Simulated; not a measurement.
# GaSi2HF at 2 levels of theory: results, times and hardware

GaSi2HF (SMILES F[Si]1=[Si+][GaH]1) has 5 atoms, and is taken here with a charge of +1 and with spin multiplicity 1. A run at the r²SCAN-D4/def2-SVP level (87 basis functions) finished in 1.6 s, on 2 threads of an Arm Neoverse V2. Every run below took under ten seconds.

Neighbour distances: Ga–Si 2.66 to 2.78 Å, Si–Si 2.25 Å, Si–F 1.61 Å, Ga–H 1.73 Å. Single points, run with an electronic-structure code. Each one ran with 2 threads of an Arm Neoverse V2.

| Method | Basis | Energy (hartree) | HOMO–LUMO gap (eV) | Wall time | Notes |
| --- | --- | --- | --- | --- | --- |
| r²SCAN-D4 | def2-SVP (87 functions) | −2603.36030 | 1.60 | 1.6 s | no search from other starts |
| HF | STO-3G (42 functions) | −2570.38042 | – | 0.89 s |  |

No cost ratio is given, since the runs differ in settings.

The r²SCAN-D4/def2-SVP run was launched with `dft run input.yaml --threads 2 --pin off --max-ram 4350MiB --events-out events.jsonl --progress --plain --runs-dir runs`.

Each time is the wall time of a single run on a host shared with other jobs, which makes it rough. The times of the program are those of a development build of December 2026. Unless noted, its times include a search for a lower state from other starts. Results belong to these settings; their convergence is not shown here.
